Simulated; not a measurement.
# The cost of calculations on AlBNH3Cl

AlBNH3Cl (SMILES B[N][AlH][Cl]) has 7 atoms, and is taken here as neutral and with spin multiplicity 2. A run at the r²SCAN-D4/def2-SVP level (79 basis functions) took 4.2 s, on 1 thread of an Arm Neoverse V1.

Neighbour distances include: Al–Cl 2.02 Å, Al–N 1.78 Å, B–N 1.33 Å, Al–H 1.52 Å. Single points, computed with an electronic-structure code. Settings: unrestricted. Hardware for each run: 1 thread of an Arm Neoverse V1.

| Method | Basis | Energy (hartree) | Wall time | Notes |
| --- | --- | --- | --- | --- |
| r²SCAN-D4 | def2-SVP (79 functions) | −783.70523 | 4.2 s | no search from other starts |
| HF | STO-3G (31 functions) | −773.57968 | 0.22 s |  |

No cost ratio is given, since the runs differ in settings.

The r²SCAN-D4/def2-SVP run was launched with `dft run input.yaml --threads 1 --pin off --max-ram 2610MiB --events-out events.jsonl --progress --plain --runs-dir runs`.

Each time is the wall time of a single run on a host shared with other jobs, which makes it rough. The program was a development build of December 2026, and later builds may differ in speed. Unless noted, its times include a search for a lower state from other starts. Results belong to these settings; their convergence is not shown here.
